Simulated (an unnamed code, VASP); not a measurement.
What PBE and r²SCAN cost for RuSn

The system is a crystal of composition RuSn. A relaxation of cell and atoms at the r²SCAN level (2 atoms, 6×6×6 k mesh) needed 23 min in VASP, with 1 MPI rank on an Intel Xeon Platinum 8488C (Sapphire Rapids).

Starting cell: 2 atoms, space group R-3m, edges of 5.095 Å, angles of 34.3°, 18.76 Å³ per atom. Relaxation of cell and atoms, computed with VASP 6.6.1. Settings: plane waves to 600 eV with PAW (Ru_pv, Sn_d); a 6×6×6 k mesh; no spin polarisation. r²SCAN took 23 min with 1 MPI rank on an Intel Xeon Platinum 8488C (Sapphire Rapids). Result: relaxed volume 17.54 Å³/atom, no gap.

The time of r²SCAN includes a first step with PBE, which took 70 s.

Starting cell: 2 atoms, space group R-3m, edges of 5.443 Å, angles of 33.1°, 21.40 Å³ per atom. Relaxation of cell and atoms, run with the unnamed code. Settings: plane waves to 420 eV with PAW; a 7×7×7 k mesh; no spin polarisation; PBE. Result: relaxed volume 17.76 Å³/atom, no gap.

Each step of the r²SCAN run was launched with:
    mpirun -np 1 vasp_std > vasp.out

Each time is the wall time of a single run on a shared host, where other jobs can slow it. The results hold for the settings shown, and need not be converged.
